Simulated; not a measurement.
# The cost of calculations on C6H14Cl2Ge

C6H14Cl2Ge has 23 atoms, and is taken here with a charge of +1 and with spin multiplicity 2. A run at the B3LYP-D4/def2-TZVP level (392 basis functions) finished in 35 s, on 4 threads of an Arm Neoverse V1, building on an earlier run.

Neighbour distances: Ge–Cl 2.20 Å, Ge–C 1.98 Å, C–C 1.53 Å, C–H 1.11 Å. Single points, computed with an electronic-structure code. Settings: def2-TZVP (392 functions); unrestricted; no search from other starts. Each run used 4 threads of an Arm Neoverse V1.

| Method | Energy (hartree) | Wall time | Notes |
| --- | --- | --- | --- |
| PBE-D4 | −3233.36337 | 21 s | started from an earlier run |
| B3LYP-D4 | −3234.47900 | 35 s | started from an earlier run |
| PBE0-D4 | −3233.52009 | 41 s |  |

No ratio to PBE-D4 is drawn for B3LYP-D4 or PBE0-D4, because of different settings or a start from an earlier run.

The B3LYP-D4 run was launched with `dft run in.yaml --threads 4 --pin off --events-out ev --progress --plain --max-ram 6963MiB`.

Times are wall-clock times, each measured once on a host shared with other jobs, which makes it rough. The times of the program are those of a development build of December 2026. Results belong to these settings; their convergence is not shown here.
